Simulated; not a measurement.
CH5AlBF: results and run times by method

CH5AlBF has 9 atoms, and is taken here as neutral and with spin multiplicity 1. A run at the CCSD(T)/def2-TZVPP level (205 basis functions) finished in 55 s, on 2 threads of an Arm Neoverse V2. Every run below took under a minute.

Neighbour distances include: Al–C 1.97 Å, B–F 1.34 Å, B–C 1.53 Å, Al–H 1.58 to 1.59 Å. Single points, computed with an electronic-structure code. Settings: def2-TZVPP (205 functions). Hardware for each run: 2 threads of an Arm Neoverse V2.

Method     Energy (hartree)  Correlation energy (hartree)  HOMO–LUMO gap (eV)  Wall time  Notes
PBE-D4     −408.02083        –                             –                   1.9 s
r²SCAN-D4  −408.24488        –                             –                   4.2 s
B3LYP-D4   −408.40215        –                             –                   2.4 s
PBE0-D4    −408.06084        –                             6.57                2.7 s
ωB97M-V    −408.27401        –                             –                   8.5 s
CCSD(T)    −407.61150        −0.66171                      –                   55 s       8 frozen orbitals

On like hardware and at like settings, r²SCAN-D4 took about 2.2 times as long as PBE-D4, ωB97M-V about 4.5 times and CCSD(T) about 29 times.

The CCSD(T) run was launched with:
    dft run in.yaml --threads 2 --pin off --events-out ev --progress --plain --max-ram 4352MiB

Times are wall-clock times, each measured once on a host shared with other jobs, which makes it rough. The times of the program are those of a development build of December 2026. Unless noted, its times include a search for a lower state from other starts. Results belong to these settings; their convergence is not shown here.
